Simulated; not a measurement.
# What PBE and HSE06 cost for LiCd36Se36

The system is a supercell of composition LiCd36Se36 with a charge of −1 per cell. A run at the HSE06 level (73 atoms, 1×1×1 shifted k mesh) needed 62 s, on one NVIDIA H100 GPU and 4 threads of an AMD EPYC 7R13 (Zen 3), building on an earlier run. Every run below took under five minutes.

Cell: 73 atoms, edges of 13.021, 13.021 and 14.156 Å, angles of 90°, 90° and 120°, 28.47 Å³ per atom. Single points with forces, run with an electronic-structure code. Settings: no spin polarisation. Each run used one NVIDIA H100 GPU and 4 threads of an AMD EPYC 7R13 (Zen 3).

| Method | Basis | k mesh | Gap (eV) | Largest force (eV/Å) | Wall time | Notes |
| --- | --- | --- | --- | --- | --- | --- |
| PBE | PAW (an earlier set), 420 eV | 2×2×2 shifted | 0.45 | 0.035 | 31 s | started from an earlier run; also populations and analysis of states |
| r²SCAN | PAW (an earlier set), 500 eV | 1×1×1 shifted | 0.55 | 0.036 | 9.3 s |  |
| HSE06 | PAW (an earlier set), 420 eV | 1×1×1 shifted | – | 0.041 | 62 s | started from an earlier run; also populations and analysis of states |

No ratio to PBE is drawn for r²SCAN or HSE06, since the runs differ in settings. At one k point in this cell, the results of HSE06 may be off.

Each time is the wall time of a single run on a host shared with other jobs, which makes it rough. Other jobs may have used the GPU too. The times of the program are those of a development build of December 2026. Gaps lie between the cell's highest filled and lowest empty level on the k mesh. Results belong to these settings; their convergence is not shown here.
